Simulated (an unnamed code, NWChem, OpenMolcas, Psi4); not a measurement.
C3H6F2 at 16 levels of theory: results, times and hardware

C3H6F2 (SMILES FCCCF) has 11 atoms, and is taken here as neutral and with spin multiplicity 3, which need not be its ground state. A run at the CCSD(T)/cc-pVDZ level (100 basis functions) finished in 6.6 min in the unnamed code, on 1 thread of an Arm Neoverse V1.

Neighbour distances: C–F 1.38 to 1.39 Å, C–C 1.51 Å, C–H 1.09 to 1.10 Å. Single points, computed with the unnamed code. Settings: cc-pVDZ (100 functions); unrestricted. Hardware for each run: 1 thread of an Arm Neoverse V1.

Method    Energy (hartree)  Correlation energy (hartree)  Wall time  Notes
PBE       −316.95098        –                             29 s
revPBE    −317.19985        –                             29 s
r²SCAN    −317.13640        –                             60 s
HF        −315.60043        –                             34 s
B3LYP     −317.28095        –                             50 s
HSE06     −316.93028        –                             57 s
ωB97M-V   −317.13670        –                             9.4 min
PBE-QIDH  −316.80000        –                             62 s       5 frozen orbitals
MP2       −316.39018        −0.78974                      45 s       5 frozen orbitals
RPA@PBE   −316.83899        −1.33647                      59 s       5 frozen orbitals
CCSD(T)   −316.46171        −0.86128                      6.6 min    5 frozen orbitals

No ratio to PBE is drawn for the higher levels, because of different settings or searches for a lower state. MP2 gives 92 % of the correlation energy of CCSD(T).

The geometry is the same as above. Single points, run with Psi4 1.11. Settings: cc-pVDZ (100 functions); unrestricted.

Method      Energy (hartree)  Correlation energy (hartree)  Dipole (D)  Hardware                                                     Notes
PBE         −316.95098        –                             1.38        1 thread, Intel Xeon Platinum 8275CL (Skylake/Cascade Lake)  also forces
M06-L       −317.24094        –                             1.39        1 thread, Intel Xeon Platinum 8488C (Sapphire Rapids)        also forces
HF          −315.57139        –                             2.26        1 thread, Intel Xeon 6975P-C (Granite Rapids)                also forces
PBE0        −316.94371        –                             1.50        1 thread, Intel Xeon Platinum 8488C (Sapphire Rapids)        also forces
DSD-PBEP86  −316.65565        –                             –           1 thread, Intel Xeon Platinum 8488C (Sapphire Rapids)        5 frozen orbitals; density fitting for correlation
MP2         −316.38952        −0.81813                      –           1 thread, Intel Xeon 6975P-C (Granite Rapids)                5 frozen orbitals
MP3         −316.41650        −0.84510                      –           1 thread, Intel Xeon Platinum 8488C (Sapphire Rapids)        5 frozen orbitals

The geometry is the same as above. Single points, run with OpenMolcas 26.06. Settings: cc-pVDZ (100 functions); unrestricted. Hardware for each run: 1 thread of an Arm Neoverse V1.

Method  Energy (hartree)  Dipole (D)
PBE     −316.95098        1.38
r²SCAN  −317.13640        1.66
HF      −315.59800        3.24
PBE0    −316.94371        1.50

The geometry is the same as above. Single points, computed with NWChem 7.3.0. Settings: cc-pVDZ (100 functions); unrestricted.

Method  Energy (hartree)  Correlation energy (hartree)  Dipole (D)  Hardware                                             Notes
HF      −315.59800        –                             3.24        1 thread, AMD EPYC 7R13 (Zen 3)
PBE0    −316.94371        –                             1.50        1 thread, Intel Xeon 6975P-C (Granite Rapids)
B2PLYP  −316.97670        –                             –           1 thread, Intel Xeon Platinum 8259CL (Cascade Lake)  5 frozen orbitals
MP2     −316.39314        −0.79514                      –           1 thread, AMD EPYC 7R13 (Zen 3)                      5 frozen orbitals

No ratio to HF is drawn for PBE0, B2PLYP or MP2, since the runs differ in hardware or settings.

The CCSD(T) run was launched with:
    dft run molecule.yaml --threads 1 --pin off --max-ram 3480MiB --events-out events.jsonl --progress --plain --runs-dir runs

Each time is the wall time of a single run on a host shared with other jobs, which makes it rough. The times of the unnamed code are those of a development build of December 2026. Unless noted, its times include a search for a lower state from other starts. Results belong to these settings; their convergence is not shown here.
